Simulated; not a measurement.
# The cost of calculations on W23S47Cl

The system is a supercell of composition W23S47Cl. A run at the HSE06 level (71 atoms, 1×1×1 shifted k mesh) took 63 s, on one NVIDIA H100 GPU and 4 threads of an AMD EPYC 7R13 (Zen 3), building on an earlier run. Every run below took under five minutes.

Cell: 71 atoms, edges of 10.833, 10.833 and 12.165 Å, angles of 90°, 90° and 120°, 17.41 Å³ per atom. Single points with forces, computed with an electronic-structure code. Settings: spin-polarised; total moment held. Hardware for each run: one NVIDIA H100 GPU and 4 threads of an AMD EPYC 7R13 (Zen 3).

| Method | Basis | k mesh | Gap (eV) | Largest force (eV/Å) | Net moment (μB) | Wall time | Notes |
| --- | --- | --- | --- | --- | --- | --- | --- |
| PBE | PAW (an earlier set), 420 eV | 2×2×2 shifted | none | 0.106 | 3.00 | 21 s | started from an earlier run; also populations, field gradients and analysis of states |
| r²SCAN | PAW (an earlier set), 500 eV | 2×2×2 shifted | none | 0.312 | 3.00 | 16 s |  |
| HSE06 | PAW (an earlier set), 420 eV | 1×1×1 shifted | – | 0.527 | – | 63 s | started from an earlier run; also populations, field gradients and analysis of states |

No ratio to PBE is drawn for r²SCAN or HSE06, since the runs differ in settings. At one k point in this cell, the results of HSE06 may be off.

Each time is the wall time of a single run on a shared host, where other jobs can slow it. Other jobs may have used the GPU too. The times of the program are those of a development build of December 2026. With spin, its times can include a search for a lower state. Results belong to these settings; their convergence is not shown here.
